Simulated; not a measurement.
The cost of calculations on C3H7GeNS

C3H7GeNS (SMILES [CH3][GeH2][S]CC#N) has 13 atoms, and is taken here as neutral and with spin multiplicity 1. A run at the CCSD(T)/def2-SVP level (141 basis functions) took 41 s, on 2 threads of an Intel Xeon at 2.7 GHz.

Neighbour distances include: Ge–S 2.27 Å, Ge–C 1.96 Å, C–S 1.85 Å, C–N 1.16 Å. Single points, run with an electronic-structure code. Hardware for each run: 2 threads of an Intel Xeon at 2.7 GHz.

Method   Basis                       Energy (hartree)  Correlation energy (hartree)  Wall time  Notes
MP2      def2-TZVPP (312 functions)  −2646.23741       −1.12155                      17 s       18 frozen orbitals
CCSD(T)  def2-SVP (141 functions)    −2645.52560       −1.00942                      41 s       18 frozen orbitals

No cost ratio is given, since the runs differ in settings.

Another geometry was used too. Neighbour distances include: Ge–S 2.23 Å, Ge–C 1.98 Å, C–S 1.85 Å, C–N 1.14 Å. Single point, run with an electronic-structure code. Settings: def2-SVP (141 functions); no search from other starts. r²SCAN-D4 took 3.3 s on 2 threads of an Intel Xeon at 2.7 GHz. Result: energy −2647.82580 hartree.

The CCSD(T)/def2-SVP run was launched with:
    dft run input.yaml --threads 2 --pin off --max-ram 5220MiB --events-out events.jsonl --progress --plain --runs-dir runs

Each time is the wall time of a single run on a host shared with other jobs, which makes it rough. The program was a development build of December 2026, and later builds may differ in speed. Unless noted, its times include a search for a lower state from other starts. Results belong to these settings; their convergence is not shown here.
